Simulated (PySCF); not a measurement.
# C2H6B at 9 levels of theory: results, times and hardware

C2H6B has 9 atoms, and is taken here as neutral and with spin multiplicity 2. A run at the CCSD(T)/def2-TZVP level (129 basis functions) needed 9.7 min in PySCF, on 2 threads of an Arm Neoverse N1. Every run below took under ten minutes.

Neighbour distances: B–C 1.54 Å, C–H 1.09 to 1.10 Å. Single points, computed with PySCF 2.14.0. Settings: unrestricted; density fitting. Each one ran with 2 threads of an Arm Neoverse N1.

| Method | Basis | Energy (hartree) | Correlation energy (hartree) | Dipole (D) | Wall time | Notes |
| --- | --- | --- | --- | --- | --- | --- |
| PBE-D4 | def2-TZVPP (177 functions) | −104.48033 | – | 1.11 | 22 s |  |
| SVWN5 | def2-TZVPP (177 functions) | −103.57509 | – | 1.20 | 17 s |  |
| r²SCAN-D4 | def2-TZVPP (177 functions) | −104.57290 | – | 1.05 | 62 s |  |
| B3LYP-D4 | def2-TZVPP (177 functions) | −104.65958 | – | 1.03 | 22 s |  |
| PBE0-D4 | def2-TZVPP (177 functions) | −104.50481 | – | 1.07 | 4.6 min |  |
| ωB97M-V | def2-TZVPP (177 functions) | −104.56619 | – | 1.09 | 1.7 min |  |
| B2PLYP | def2-TZVPP (177 functions) | −104.53005 | – | – | 3.3 min | 3 frozen orbitals |
| MP2 | def2-TZVPP (177 functions) | −104.32838 | −0.43173 | – | 54 s | 3 frozen orbitals |
| CCSD(T) | def2-TZVP (129 functions) | −104.36888 | −0.47425 | – | 9.7 min | 3 frozen orbitals |

With matching settings and hardware, PBE0-D4/def2-TZVPP took about 13 times as long as PBE-D4/def2-TZVPP, B2PLYP/def2-TZVPP about 9.1 times and MP2/def2-TZVPP about 2.5 times. No ratio to PBE-D4/def2-TZVPP is drawn for ωB97M-V/def2-TZVPP or CCSD(T)/def2-TZVP, because of different settings or possibly different loads on the hosts.

The CCSD(T)/def2-TZVP run was launched with `python input.py`.

Each time is the wall time of a single run on a host shared with other jobs, which makes it rough. Results belong to these settings; their convergence is not shown here.
